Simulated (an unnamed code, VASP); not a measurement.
# The cost of calculations on HgIn2

The system is a crystal of composition HgIn2. A run at the r²SCAN level (6 atoms, 6×6×4 k mesh) needed 12 min in VASP, with 1 MPI rank on an Intel Xeon.

Starting cell: 6 atoms, space group P6_3/mmc, edges of 5.470, 5.470 and 6.302 Å, angles of 90°, 90° and 120°, 27.22 Å³ per atom. Relaxation of cell and atoms, run with the unnamed code. Further output: fields on a grid. Settings: plane waves to 420 eV with PAW; a 12×12×6 k mesh; no spin polarisation; PBE. Result: relaxed volume 27.14 Å³/atom, no gap.

Another cell: 6 atoms, space group P6_3/mmc, edges of 5.294, 5.294 and 6.323 Å, angles of 90°, 90° and 120°, 25.58 Å³ per atom. Single point with forces and stress, computed with VASP 6.6.1. Settings: plane waves to 520 eV with PAW (Hg, In_d); a 6×6×4 k mesh; no spin polarisation. r²SCAN took 12 min with 1 MPI rank on an Intel Xeon. Result: no gap, pressure 0.7 GPa.

The time of r²SCAN includes a first step with PBE, which took 2.4 min.

Each step of the r²SCAN run was launched with `mpirun -np 1 vasp_std > vasp.out`.

Each time is the wall time of a single run on a host shared with other jobs, which makes it rough. The results hold for the settings shown, and need not be converged.
